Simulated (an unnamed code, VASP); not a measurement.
# CsSrBr3: results and run times by method

The system is a crystal of composition CsSrBr3. A relaxation of cell and atoms at the r²SCAN+rVV10 level (10 atoms, 4×4×4 k mesh) finished in 2.0 min in the unnamed code, on 4 threads of an Arm Neoverse V1.

Starting cell: 10 atoms, space group R-3, edges of 9.010 Å, angles of 53°, 43.27 Å³ per atom. Relaxation of cell and atoms, run with the unnamed code. Settings: plane waves to 500 eV with PAW; a 4×4×4 k mesh; no spin polarisation. r²SCAN+rVV10 took 2.0 min on 4 threads of an Arm Neoverse V1. Result: relaxed volume 43.23 Å³/atom, gap 5.02 eV.

The cell is the same as at the start above. Single point with forces and stress, run with VASP 6.6.1. Settings: plane waves to 500 eV with PAW (Br, Cs_sv, Sr_sv); a 4×4×4 k mesh; no spin polarisation. PBEsol result: gap 4.54 eV, pressure 0.1 GPa, largest force 0.012 eV/Å.

The r²SCAN+rVV10 run was launched with `dft run input.yaml --threads 4 --pin off --max-ram 4608MiB --backend cpu --events-out ev --progress --plain --runs-dir out`.

Each time is the wall time of a single run on a host shared with other jobs, which makes it rough. The unnamed code was a development build of December 2026, and later builds may differ in speed. Gaps are read on the k mesh, which can miss the band edges. The results hold for the settings shown, and need not be converged.
